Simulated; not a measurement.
Pb3O2 at 6 levels of theory: results, times and hardware

Pb3O2 has 5 atoms, and is taken here with a charge of +1 and with spin multiplicity 2. A run at the CCSD(T)/def2-SVP level (106 basis functions) finished in 51 s, on 4 threads of an Arm Neoverse V2, building on an earlier run. Every run below took under a minute.

Neighbour distances: Pb–Pb 3.13 to 3.42 Å, Pb–O 2.23 to 2.37 Å. Single points, run with an electronic-structure code. Settings: unrestricted; no search from other starts; core potential; started from an earlier run. Each run used 4 threads of an Arm Neoverse V2.

Method     Basis                      Energy (hartree)  Correlation energy (hartree)  Wall time  Notes
PBE-D4     def2-TZVP (212 functions)  −728.99189        –                             5.5 s      also forces
revPBE-D4  def2-TZVP (212 functions)  −729.24535        –                             4.6 s
r²SCAN-D4  def2-TZVP (212 functions)  −729.23263        –                             11 s
PBE0-D4    def2-TZVP (212 functions)  −728.86320        –                             12 s
PBE-QIDH   def2-TZVP (212 functions)  −728.16292        –                             14 s       14 frozen orbitals
CCSD(T)    def2-SVP (106 functions)   −725.63979        −0.69321                      51 s       14 frozen orbitals

No ratio to PBE-D4/def2-TZVP is drawn for the higher levels, since the runs differ in settings.

The CCSD(T)/def2-SVP run was launched with:
    dft run in.yaml --threads 4 --pin off --events-out ev --progress --plain --max-ram 4787MiB

Times are wall-clock times, each measured once on a shared host, where other jobs can slow it. The program was a development build of December 2026, and later builds may differ in speed. The results hold for the settings shown, and need not be converged.
